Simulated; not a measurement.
How long does CCSD(T) take for Li2F?

Li2F has 3 atoms, and is taken here with a charge of +1 and with spin multiplicity 1. A run at the CCSD(T)/def2-TZVPP level (69 basis functions) finished in 0.45 s, on 2 threads of an Arm Neoverse V2, building on an earlier run. Every run below took under ten seconds.

Neighbour distances: Li–F 1.66 Å. Single points, computed with an electronic-structure code. Settings: no search from other starts. Each run used 2 threads of an Arm Neoverse V2.

Method        Basis                      Energy (hartree)  Correlation energy (hartree)  HOMO–LUMO gap (eV)  Wall time  Notes
LDA           def2-TZVP (59 functions)   −113.94456        –                             8.11                0.20 s     started from an earlier run
PBE-D4        def2-TZVP (59 functions)   −114.71319        –                             7.67                0.30 s     started from an earlier run
r²SCAN-D4     def2-TZVP (59 functions)   −114.80746        –                             8.97                0.85 s     started from an earlier run; also forces
HF            6-31G (27 functions)       −114.28280        –                             16.61               0.10 s
CAM-B3LYP-D4  def2-TZVP (59 functions)   −114.81267        –                             12.23               0.35 s     started from an earlier run
LC-ωPBE       def2-TZVP (59 functions)   −114.77559        –                             14.39               0.35 s     started from an earlier run
ωB97X-V       def2-TZVP (59 functions)   −114.81304        –                             14.08               1.0 s      started from an earlier run
B2PLYP        def2-TZVP (59 functions)   −114.79817        –                             –                   0.45 s     1 frozen orbital; started from an earlier run
MP2           def2-TZVP (59 functions)   −114.66546        −0.33169                      –                   0.15 s     1 frozen orbital; started from an earlier run
RPA@PBE       def2-TZVP (59 functions)   −114.84448        −0.52591                      –                   0.50 s     1 frozen orbital; started from an earlier run
CCSD(T)       def2-TZVPP (69 functions)  −114.68142        −0.34730                      –                   0.45 s     1 frozen orbital; started from an earlier run

No ratio to PBE-D4/def2-TZVP is drawn for the higher levels, because of different settings or a start from an earlier run.

The CCSD(T)/def2-TZVPP run was launched with:
    dft run in.yaml --threads 2 --pin off --events-out ev --progress --plain --max-ram 4352MiB

Times are wall-clock times, each measured once on a shared host, where other jobs can slow it. The program was a development build of December 2026, and later builds may differ in speed. Results belong to these settings; their convergence is not shown here.
